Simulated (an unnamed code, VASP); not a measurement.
# The cost of calculations on GeSiH2

The system is a slab of composition GeSiH2. A run at the PBE0 level (4 atoms, 6×6×1 k mesh) needed 96 s in the unnamed code, on 4 threads of an Arm Neoverse V1.

Cell: 4 atoms, edges of 3.934, 3.934 and 31.105 Å, angles of 90°, 90° and 120°. Single points with forces and stress, computed with the unnamed code. Settings: no spin polarisation. Each one ran with 4 threads of an Arm Neoverse V1.

| Method | Basis | k mesh | Gap (eV) | Largest force (eV/Å) | Wall time | Notes |
| --- | --- | --- | --- | --- | --- | --- |
| PBE | PAW, 420 eV | 12×12×1 | 1.93 | 0.245 | 6.6 s | also bands on a path |
| r²SCAN | PAW, 500 eV | 6×6×1 | 2.26 | 0.004 | 6.4 s |  |
| PBE0 | PAW, 420 eV | 6×6×1 | 3.35 | 0.067 | 96 s | also bands on a path |
| r²SCAN0 | PAW, 500 eV | 6×6×1 | 3.51 | 0.101 | 1.9 min | also bands on a path and fields on a grid |
| r²SCANh | PAW, 500 eV | 6×6×1 | 2.75 | 0.038 | 95 s | also bands on a path and fields on a grid |

No ratio to PBE is drawn for the higher levels, since the runs differ in settings.

The cell is the same as above. Single points with forces and stress, run with VASP 6.6.1. Settings: no spin polarisation. Each one ran with 1 MPI rank on an Intel Xeon.

| Method | Basis | k mesh | Gap (eV) | Largest force (eV/Å) | Notes |
| --- | --- | --- | --- | --- | --- |
| PBE | PAW (Ge_d, H, Si), 410 eV | 12×12×1 | 1.93 | 0.222 |  |
| r²SCAN | PAW (Ge_d, H, Si), 450 eV | 6×6×1 | 2.25 | 0.034 | also fields on a grid |
| PBE0 | PAW (Ge_d, H, Si), 410 eV | 6×6×1 | 3.38 | 0.050 |  |

The starting cell is the same as above. Relaxation of the atoms and part of the cell, run with the unnamed code. Further output: fields on a grid. Settings: plane waves to 420 eV with PAW; a 6×6×1 k mesh; no spin polarisation. HSE06 took 4.3 min on 4 threads of an Arm Neoverse V1. Result: gap 2.67 eV.

Another structure of this composition, at the start: 4 atoms, edges of 3.974, 3.974 and 31.105 Å, angles of 90°, 90° and 120°. Relaxations of the atoms and part of the cell, run with the unnamed code. Settings: a 6×6×1 k mesh; no spin polarisation. Each run used 4 threads of an Arm Neoverse V1.

| Method | Basis | Gap (eV) | Wall time | Notes |
| --- | --- | --- | --- | --- |
| PBEsol | PAW, 420 eV | 1.90 | 6.6 s | also fields on a grid |
| r²SCAN | PAW, 500 eV | 2.26 | 20 s |  |

No cost ratio is given, since the runs differ in settings.

The PBE0 (unnamed code) run was launched with `dft run input.yaml --threads 4 --pin off --max-ram 5529MiB --backend cpu --events-out ev --progress --plain --runs-dir out`.

Each time is the wall time of a single run on a host shared with other jobs, which makes it rough. The unnamed code was a development build of December 2026, and later builds may differ in speed. Gaps lie between the cell's highest filled and lowest empty level on the k mesh. The results hold for the settings shown, and need not be converged.
